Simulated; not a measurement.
# Zr2Pb2O3 at 2 levels of theory: results, times and hardware

The system is a crystal of composition Zr2Pb2O3. A run at the r²SCAN level (14 atoms, 6×6×6 k mesh) needed 2.7 min, on 1 thread of an Intel Xeon at 2.5 GHz (Skylake/Cascade Lake). Every run below took under ten minutes.

Starting cell: 14 atoms, space group I2_13, edges of 7.630 Å, angles of 109.5°, 24.42 Å³ per atom. Relaxation of cell and atoms, run with an electronic-structure code. Settings: plane waves to 420 eV with PAW; a 6×6×6 k mesh; no spin polarisation. PBE took 6.7 min on 1 thread of an Intel Xeon at 2.5 GHz (Skylake/Cascade Lake). Result: relaxed volume 24.63 Å³/atom, no gap.

Another cell: 14 atoms, space group I2_13, edges of 7.651 Å, angles of 109.5°, 24.63 Å³ per atom. Single point with forces and stress, run with an electronic-structure code. Settings: plane waves to 500 eV with PAW; a 6×6×6 k mesh; no spin polarisation. r²SCAN took 2.7 min on 1 thread of an Intel Xeon at 2.5 GHz (Skylake/Cascade Lake). Result: no gap, pressure −1.5 GPa, largest force 0.186 eV/Å.

The r²SCAN run was launched with `dft run input.yaml --threads 1 --pin off --max-ram 2560MiB --backend cpu --events-out ev --progress --plain --runs-dir out`.

Each time is the wall time of a single run on a host shared with other jobs, which makes it rough. The program was a development build of December 2026, and later builds may differ in speed. Results belong to these settings; their convergence is not shown here.
